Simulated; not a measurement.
# C2F5O at 11 levels of theory: results, times and hardware

C2F5O has 8 atoms, and is taken here as neutral and with spin multiplicity 2. A run at the CCSD(T)/def2-SVP level (112 basis functions) needed 35 s, on 8 threads of an Arm Neoverse V2. Every run below took under a minute.

Neighbour distances: C–F 1.32 to 1.33 Å, C–O 1.36 to 1.38 Å. Single points, run with an electronic-structure code. Settings: def2-SVP (112 functions); unrestricted. Each run used 8 threads of an Arm Neoverse V2.

| Method | Energy (hartree) | Correlation energy (hartree) | Wall time | Notes |
| --- | --- | --- | --- | --- |
| PBE | −649.47355 | – | 1.1 s |  |
| SVWN5 | −645.77243 | – | 0.52 s |  |
| r²SCAN | −649.81671 | – | 2.1 s |  |
| HF | −647.23531 | – | 0.50 s |  |
| CAM-B3LYP | −649.92890 | – | 1.4 s |  |
| PBE0-D4 | −649.47330 | – | 1.3 s |  |
| ωB97M-V | −649.93681 | – | 4.2 s |  |
| B2PLYP | −649.58838 | – | 1.6 s | 8 frozen orbitals |
| MP2 | −648.55703 | −1.32172 | 0.66 s | 8 frozen orbitals |
| RPA@PBE | −649.08121 | −1.92956 | 1.4 s | 8 frozen orbitals |
| CCSD(T) | −648.60520 | −1.36989 | 35 s | 8 frozen orbitals |

No ratio to PBE is drawn for the higher levels, because of different settings or searches for a lower state. MP2 gives 96 % of the correlation energy of CCSD(T).

The CCSD(T) run was launched with `dft run molecule.yaml --threads 8 --pin off --max-ram 17400MiB --events-out events.jsonl --progress --plain --runs-dir runs`.

Times are wall-clock times, each measured once on a host shared with other jobs, which makes it rough. The program was a development build of December 2026, and later builds may differ in speed. Unless noted, its times include a search for a lower state from other starts. Results belong to these settings; their convergence is not shown here.
